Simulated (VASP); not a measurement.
# How long does r²SCAN take for KC?

The system is a crystal of composition KC. A run at the r²SCAN level (4 atoms, 8×8×6 k mesh) finished in 8.5 min in VASP, with 1 MPI rank on an AMD EPYC (Zen 5).

Cell: 4 atoms, space group P4/mmm, edges of 4.037, 4.037 and 6.185 Å, angles of 90°, 25.21 Å³ per atom. Single points with forces and stress, computed with VASP 6.6.1. Settings: an 8×8×6 k mesh; no spin polarisation.
- PBE (plane waves to 600 eV with PAW (C, K_sv)): 90 s with 1 MPI rank on an Intel Xeon; gap 2.48 eV, pressure 0.1 GPa, largest force 0.114 eV/Å
- r²SCAN (plane waves to 660 eV with PAW (C, K_sv)): 8.5 min with 1 MPI rank on an AMD EPYC (Zen 5); gap 2.96 eV, pressure −0.9 GPa, largest force 0.417 eV/Å

No cost ratio is given, since the runs differ in hardware and settings. The time of r²SCAN includes a first step with PBE, which took 2.1 min.

Each step of the r²SCAN run was launched with `mpirun -np 1 vasp_std > vasp.out`.

Times are wall-clock times, each measured once on a shared host, where other jobs can slow it. Gaps are read on the k mesh, which can miss the band edges. Results belong to these settings; their convergence is not shown here.
